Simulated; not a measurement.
# Timings for CH8F2Si: PBE, CCSD(T) and more

CH8F2Si has 12 atoms, and is taken here as neutral and with spin multiplicity 1. A run at the CCSD(T)/def2-TZVPP level (247 basis functions) needed 2.4 min, on 4 threads of an Arm Neoverse V1.

Neighbour distances: Si–C 1.86 Å, Si–H 1.48 to 1.51 Å, F–H 0.93 to 0.94 Å, C–H 1.09 Å. No bond of normal length joins CH6Si, HF and HF, which come within 1.56 Å. The geometry need not be a minimum. Single points, computed with an electronic-structure code. Hardware for each run: 4 threads of an Arm Neoverse V1.

| Method | Basis | Energy (hartree) | Correlation energy (hartree) | HOMO–LUMO gap (eV) | Wall time | Notes |
| --- | --- | --- | --- | --- | --- | --- |
| BLYP-D4 | def2-TZVPP (247 functions) | −532.18305 | – | – | 1.6 s |  |
| PBE-D4 | def2-TZVPP (247 functions) | −531.81981 | – | – | 1.6 s |  |
| B97M-V | def2-TZVPP (247 functions) | −532.07533 | – | – | 7.5 s |  |
| r²SCAN-D4 | def2-TZVPP (247 functions) | −532.08601 | – | – | 3.0 s |  |
| HF | STO-3G (32 functions) | −523.65255 | – | – | 0.10 s |  |
| B3LYP-D4 | def2-TZVPP (247 functions) | −532.27141 | – | – | 1.9 s |  |
| PBE0-D4 | def2-TZVPP (247 functions) | −531.86074 | – | 9.89 | 2.2 s |  |
| ωB97M-V | def2-TZVPP (247 functions) | −532.10561 | – | – | 7.0 s |  |
| B2PLYP | def2-TZVPP (247 functions) | −531.95448 | – | – | 4.2 s | 8 frozen orbitals |
| MP2 | def2-QZVPP (481 functions) | −531.41929 | −0.94119 | – | 19 s | 8 frozen orbitals |
| RPA@PBE | def2-TZVPP (247 functions) | −531.82705 | −1.41870 | – | 4.4 s | 8 frozen orbitals |
| CCSD(T) | def2-TZVPP (247 functions) | −531.39352 | −0.93580 | – | 2.4 min | 8 frozen orbitals |

At the same numerical settings on the same kind of machine, B2PLYP/def2-TZVPP took about 2.6 times as long as PBE-D4/def2-TZVPP, RPA@PBE/def2-TZVPP about 2.7 times and CCSD(T)/def2-TZVPP about 88 times. No ratio to PBE-D4/def2-TZVPP is drawn for MP2/def2-QZVPP, since the runs differ in settings.

The CCSD(T)/def2-TZVPP run was launched with `dft run in.yaml --threads 4 --pin off --events-out ev --progress --plain --max-ram 9574MiB`.

Each time is the wall time of a single run on a shared host, where other jobs can slow it. The times of the program are those of a development build of December 2026. Unless noted, its times include a search for a lower state from other starts. Results belong to these settings; their convergence is not shown here.
